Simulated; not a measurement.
The cost of calculations on C3H9FZr

C3H9FZr (SMILES [CH3][Zr]([CH3])([CH3])[F]) has 14 atoms, and is taken here as neutral and with spin multiplicity 3, which need not be its ground state. A run at the CCSD(T)/def2-SVP level (132 basis functions) took 2.5 min, on 2 threads of an Intel Xeon Platinum 8488C (Sapphire Rapids). Every run below took under five minutes.

Neighbour distances: Zr–F 1.92 Å, Zr–C 2.23 to 2.80 Å, C–H 1.09 to 1.11 Å. Single points, run with an electronic-structure code. Settings: unrestricted; core potential. Hardware for each run: 2 threads of an Intel Xeon Platinum 8488C (Sapphire Rapids).

Method   Basis                       Energy (hartree)  Correlation energy (hartree)  Wall time  Notes
MP2      def2-TZVPP (306 functions)  −266.01221        −1.10792                      32 s       4 frozen orbitals
CCSD(T)  def2-SVP (132 functions)    −265.55609        −0.92602                      2.5 min    4 frozen orbitals

No cost ratio is given, since the runs differ in settings.

Another geometry was used too. Neighbour distances: Zr–F 1.91 Å, Zr–C 2.21 Å, C–H 1.10 to 1.11 Å. Single point, computed with an electronic-structure code. Settings: def2-SVPD (189 functions); unrestricted; core potential. PBE0 took 77 s on 2 threads of an Intel Xeon Platinum 8488C (Sapphire Rapids). Result: energy −266.12398 hartree.

Another geometry was used too. Neighbour distances: Zr–F 1.93 Å, Zr–C 2.31 Å, C–H 1.10 Å. Single point, computed with an electronic-structure code. Settings: def2-SVP (132 functions); unrestricted; no search from other starts; core potential. r²SCAN-D4 took 5.7 s on 2 threads of an Intel Xeon Platinum 8488C (Sapphire Rapids). Result: energy −266.29713 hartree.

The CCSD(T)/def2-SVP run was launched with:
    dft run input.yaml --threads 2 --pin off --max-ram 6090MiB --events-out events.jsonl --progress --plain --runs-dir runs

Times are wall-clock times, each measured once on a host shared with other jobs, which makes it rough. The times of the program are those of a development build of December 2026. Unless noted, its times include a search for a lower state from other starts. Results belong to these settings; their convergence is not shown here.
